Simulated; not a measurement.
# InSiH2S: results and run times by method

InSiH2S (SMILES [SiH]1=[SH][In+]1) has 5 atoms, and is taken here with a charge of +1 and with spin multiplicity 1. A run at the r²SCAN-D4/def2-SVP level (72 basis functions) took 1.9 s, on 1 thread of an Intel Xeon Platinum 8259CL (Cascade Lake).

Neighbour distances include: In–S 2.92 Å, In–Si 3.04 Å, Si–S 2.19 Å, S–H 1.33 Å. Single points, run with an electronic-structure code. Each one ran with 1 thread of an Intel Xeon Platinum 8259CL (Cascade Lake).
- r²SCAN-D4 (def2-SVP, 72 functions; no search from other starts; core potential): 1.9 s; energy −878.58265 hartree, HOMO–LUMO gap 2.98 eV
- HF (STO-3G, 47 functions): 0.88 s; energy −6362.64450 hartree

No ratio is drawn from the two times, since the runs differ in settings.

The r²SCAN-D4/def2-SVP run was launched with `dft run input.yaml --threads 1 --pin off --max-ram 2610MiB --events-out events.jsonl --progress --plain --runs-dir runs`.

Each time is the wall time of a single run on a shared host, where other jobs can slow it. The times of the program are those of a development build of December 2026. Unless noted, its times include a search for a lower state from other starts. Results belong to these settings; their convergence is not shown here.
